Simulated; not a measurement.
# How long does r²SCAN take for CHClSiSn?

CHClSiSn (SMILES C#[Si][Sn][Cl]) has 5 atoms, and is taken here as neutral and with spin multiplicity 1. A run at the r²SCAN-D4/def2-SVP level (81 basis functions) needed 0.89 s, on 2 threads of an Intel Xeon 6975P-C (Granite Rapids). Every run below took under ten seconds.

Neighbour distances: Sn–Cl 2.42 Å, Sn–Si 2.55 Å, Si–C 1.71 Å, C–H 1.07 Å. Single points, run with an electronic-structure code. Each one ran with 2 threads of an Intel Xeon 6975P-C (Granite Rapids).
- r²SCAN-D4 (def2-SVP, 81 functions; no search from other starts; core potential): 0.89 s; energy −1002.36867 hartree, HOMO–LUMO gap 1.65 eV
- HF (STO-3G, 51 functions): 0.89 s; energy −6741.30603 hartree

No ratio is drawn from the two times, since the runs differ in settings.

The r²SCAN-D4/def2-SVP run was launched with `dft run input.yaml --threads 2 --pin off --max-ram 4350MiB --events-out events.jsonl --progress --plain --runs-dir runs`.

Each time is the wall time of a single run on a host shared with other jobs, which makes it rough. The times of the program are those of a development build of December 2026. Unless noted, its times include a search for a lower state from other starts. The results hold for the settings shown, and need not be converged.
